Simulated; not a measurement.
The cost of calculations on C5H7ClF

C5H7ClF (SMILES C=C(Cl)[C+](C)CF) has 14 atoms, and is taken here with a charge of +1 and with spin multiplicity 1. A run at the CCSD(T)/def2-SVP level (137 basis functions) finished in 31 s, on 4 threads of an Arm Neoverse V1.

Neighbour distances: C–Cl 1.74 Å, C–F 1.36 Å, C–C 1.37 to 1.48 Å, C–H 1.10 to 1.12 Å. Single points, run with an electronic-structure code. Each run used 4 threads of an Arm Neoverse V1.

Method   Basis                       Energy (hartree)  Correlation energy (hartree)  Wall time  Notes
MP2      def2-TZVPP (326 functions)  −753.39136        −1.22947                      12 s       11 frozen orbitals
CCSD(T)  def2-SVP (137 functions)    −752.73577        −1.07201                      31 s       11 frozen orbitals

No cost ratio is given, since the runs differ in settings.

Another geometry was used too. Neighbour distances: C–Cl 1.74 Å, C–F 1.35 Å, C–C 1.35 to 1.47 Å, C–H 1.08 to 1.10 Å. Single point, run with an electronic-structure code. Settings: def2-SVP (137 functions); no search from other starts. r²SCAN-D4 took 2.2 s on 4 threads of an Arm Neoverse V1. Result: energy −753.89561 hartree.

The CCSD(T)/def2-SVP run was launched with:
    dft run input.yaml --threads 4 --pin off --max-ram 7830MiB --events-out events.jsonl --progress --plain --runs-dir runs

Times are wall-clock times, each measured once on a host shared with other jobs, which makes it rough. The times of the program are those of a development build of December 2026. Unless noted, its times include a search for a lower state from other starts. The results hold for the settings shown, and need not be converged.
